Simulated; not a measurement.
# C7H21N3Si: results and run times by method

C7H21N3Si has 32 atoms, and is taken here as neutral and with spin multiplicity 1. A run at the MP2/def2-SVP level (263 basis functions) finished in 10 s, on 4 threads of an Arm Neoverse V2, building on an earlier run. Every run below took under a minute.

Neighbour distances: Si–N 1.74 Å, Si–C 1.88 Å, C–N 1.44 Å, C–H 1.10 to 1.11 Å. Single points, computed with an electronic-structure code. Settings: no search from other starts; started from an earlier run. Each one ran with 4 threads of an Arm Neoverse V2.

| Method | Basis | Energy (hartree) | Correlation energy (hartree) | HOMO–LUMO gap (eV) | Wall time | Notes |
| --- | --- | --- | --- | --- | --- | --- |
| BLYP-D4 | def2-TZVP (473 functions) | −733.20025 | – | 4.57 | 12 s |  |
| revPBE-D4 | def2-TZVP (473 functions) | −733.25543 | – | 4.73 | 12 s |  |
| r²SCAN-D4 | def2-TZVP (473 functions) | −733.08802 | – | 5.46 | 22 s |  |
| PBE0-D4 | def2-TZVP (473 functions) | −732.74244 | – | 6.72 | 26 s |  |
| MP2 | def2-SVP (263 functions) | −730.84465 | −1.62026 | – | 10 s | 15 frozen orbitals |

No ratio to BLYP-D4/def2-TZVP is drawn for r²SCAN-D4/def2-TZVP, PBE0-D4/def2-TZVP or MP2/def2-SVP, because of different settings or a start from an earlier run.

The MP2/def2-SVP run was launched with `dft run in.yaml --threads 4 --pin off --events-out ev --progress --plain --max-ram 6963MiB`.

Times are wall-clock times, each measured once on a host shared with other jobs, which makes it rough. The times of the program are those of a development build of December 2026. The results hold for the settings shown, and need not be converged.
